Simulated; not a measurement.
# C4H5BrN2O at 3 levels of theory: results, times and hardware

C4H5BrN2O (SMILES CCc1nc(Br)no1) has 13 atoms, and is taken here as neutral and with spin multiplicity 1. A run at the CCSD(T)/def2-SVP level (155 basis functions) finished in 60 s, on 4 threads of an Arm Neoverse V1. Every run below took under five minutes.

Neighbour distances include: C–Br 1.86 Å, N–O 1.40 Å, C–O 1.34 Å, C–N 1.30 to 1.36 Å. Single points, run with an electronic-structure code. Each one ran with 4 threads of an Arm Neoverse V1.

| Method | Basis | Energy (hartree) | Correlation energy (hartree) | Wall time | Notes |
| --- | --- | --- | --- | --- | --- |
| MP2 | def2-TZVPP (335 functions) | −2912.19016 | −1.55478 | 12 s | 16 frozen orbitals |
| CCSD(T) | def2-SVP (155 functions) | −2911.28220 | −1.35764 | 60 s | 16 frozen orbitals |

No cost ratio is given, since the runs differ in settings.

Another geometry was used too. Neighbour distances include: C–Br 1.84 Å, N–O 1.36 Å, C–O 1.34 Å, C–N 1.30 to 1.36 Å. Single point, run with an electronic-structure code. Settings: def2-SVP (155 functions); no search from other starts. r²SCAN-D4 took 2.3 s on 4 threads of an Arm Neoverse V1. Result: energy −2913.51815 hartree.

The CCSD(T)/def2-SVP run was launched with `dft run input.yaml --threads 4 --pin off --max-ram 7830MiB --events-out events.jsonl --progress --plain --runs-dir runs`.

Each time is the wall time of a single run on a host shared with other jobs, which makes it rough. The times of the program are those of a development build of December 2026. Unless noted, its times include a search for a lower state from other starts. Results belong to these settings; their convergence is not shown here.
